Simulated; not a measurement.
# How long does CCSD(T) take for C4H9BFN?

C4H9BFN (SMILES BN1CCC(F)C1) has 16 atoms, and is taken here as neutral and with spin multiplicity 1. A run at the CCSD(T)/def2-SVP level (143 basis functions) took 34 s, on 4 threads of an Arm Neoverse V1. Every run below took under a minute.

Neighbour distances include: C–F 1.38 Å, C–N 1.46 Å, C–C 1.52 Å, B–N 1.39 Å. Single points, run with an electronic-structure code. Each run used 4 threads of an Arm Neoverse V1.
- MP2 (def2-TZVPP, 343 functions; 7 frozen orbitals): 10 s; energy −336.66893 hartree, correlation energy −1.23191 hartree
- CCSD(T) (def2-SVP, 143 functions; 7 frozen orbitals): 34 s; energy −336.14100 hartree, correlation energy −1.08651 hartree

No ratio is drawn from the two times, since the runs differ in settings.

Another geometry was used too. Neighbour distances include: C–F 1.38 Å, C–N 1.45 Å, C–C 1.53 to 1.54 Å, B–N 1.38 Å. Single point, run with an electronic-structure code. Settings: def2-SVP (143 functions); no search from other starts. r²SCAN-D4 took 2.0 s on 4 threads of an Arm Neoverse V1. Result: energy −336.86353 hartree.

The CCSD(T)/def2-SVP run was launched with `dft run input.yaml --threads 4 --pin off --max-ram 7830MiB --events-out events.jsonl --progress --plain --runs-dir runs`.

Each time is the wall time of a single run on a host shared with other jobs, which makes it rough. The times of the program are those of a development build of December 2026. Unless noted, its times include a search for a lower state from other starts. The results hold for the settings shown, and need not be converged.
